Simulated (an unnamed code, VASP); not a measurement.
Timings for Cs2PtI6: PBE and HSE06

The system is a crystal of composition Cs2PtI6. A run at the HSE06 level (9 atoms, 2×2×2 k mesh) needed 16 min in VASP, with 1 MPI rank on an AMD EPYC 7R13 (Zen 3).

Starting cell: 9 atoms, space group Fm-3m, edges of 8.172 Å, angles of 60°, 42.88 Å³ per atom. Relaxation of cell and atoms, computed with the unnamed code. Settings: plane waves to 420 eV with PAW; a 6×6×6 k mesh; no spin polarisation; PBE. Result: relaxed volume 45.16 Å³/atom, gap 0.65 eV.

Another cell: 9 atoms, space group Fm-3m, edges of 7.957 Å, angles of 60°, 39.57 Å³ per atom. Single point with forces and stress, run with VASP 6.6.1. Settings: plane waves to 400 eV with PAW (Cs_sv, I, Pt); a 2×2×2 k mesh; no spin polarisation. HSE06 (PRECFOCK = Fast) took 16 min with 1 MPI rank on an AMD EPYC 7R13 (Zen 3). Result: gap 1.08 eV, pressure 0.9 GPa, largest force 0.303 eV/Å.

The time of HSE06 includes a first step with PBE, which took 64 s.

Each step of the HSE06 run was launched with:
    mpirun -np 1 vasp_std > vasp.out

Times are wall-clock times, each measured once on a host shared with other jobs, which makes it rough. The unnamed code was a development build of December 2026. Gaps are read on the k mesh, which can miss the band edges. The results hold for the settings shown, and need not be converged.
